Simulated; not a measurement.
# C2H3Cl2Ga at 2 levels of theory: results, times and hardware

C2H3Cl2Ga has 8 atoms, and is taken here as neutral and with spin multiplicity 1. A run at the r²SCAN-D4/def2-SVP level (111 basis functions) finished in 2.3 s, on 2 threads of an Arm Neoverse V1. Every run below took under ten seconds.

Neighbour distances: Ga–Cl 2.21 to 2.74 Å, C–Cl 1.73 Å, C–C 1.32 Å, C–H 1.08 Å. Single points, computed with an electronic-structure code. Each one ran with 2 threads of an Arm Neoverse V1.
- r²SCAN-D4 (def2-SVP, 111 functions; no search from other starts): 2.3 s; energy −2922.59604 hartree, HOMO–LUMO gap 4.28 eV
- HF (STO-3G, 49 functions): 1.1 s; energy −2886.55703 hartree

No cost ratio is given, since the runs differ in settings.

The r²SCAN-D4/def2-SVP run was launched with `dft run input.yaml --threads 2 --pin off --max-ram 5220MiB --events-out events.jsonl --progress --plain --runs-dir runs`.

Times are wall-clock times, each measured once on a host shared with other jobs, which makes it rough. The program was a development build of December 2026, and later builds may differ in speed. Unless noted, its times include a search for a lower state from other starts. The results hold for the settings shown, and need not be converged.
